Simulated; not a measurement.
# What PBEsol and r²SCAN cost for Ca2TaSb3

The system is a crystal of composition Ca2TaSb3. A relaxation of cell and atoms at the r²SCAN+rVV10 level (6 atoms, 8×8×8 k mesh) needed 2.9 min, on 2 threads of an AMD EPYC 7R13 (Zen 3). Every run below took under five minutes.

Starting cell: 6 atoms, space group Immm, edges of 9.230 Å, angles of 159.3°, 145.6° and 40.5°, 26.10 Å³ per atom. Relaxation of cell and atoms, run with an electronic-structure code. Settings: plane waves to 500 eV with PAW; an 8×8×8 k mesh; no spin polarisation. r²SCAN+rVV10 took 2.9 min on 2 threads of an AMD EPYC 7R13 (Zen 3). Result: relaxed volume 26.68 Å³/atom, no gap.

Starting cell: 12 atoms, space group P1, edges of 8.973, 9.160 and 18.211 Å, angles of 159.3°, 145° and 41.2°, 25.24 Å³ per atom. Relaxation of cell and atoms, run with an electronic-structure code. Settings: plane waves to 420 eV with PAW; a 6×6×6 k mesh; no spin polarisation. PBEsol took 4.6 min on one NVIDIA H100 GPU and 2 threads of an AMD EPYC 7R13 (Zen 3). Result: relaxed volume 26.85 Å³/atom, no gap.

The r²SCAN+rVV10 run was launched with `dft run input.yaml --threads 2 --pin off --max-ram 18432MiB --backend cpu --events-out ev --progress --plain --runs-dir out`.

Each time is the wall time of a single run on a host shared with other jobs, which makes it rough. Other jobs may have used the GPU too. The program was a development build of December 2026, and later builds may differ in speed. Results belong to these settings; their convergence is not shown here.
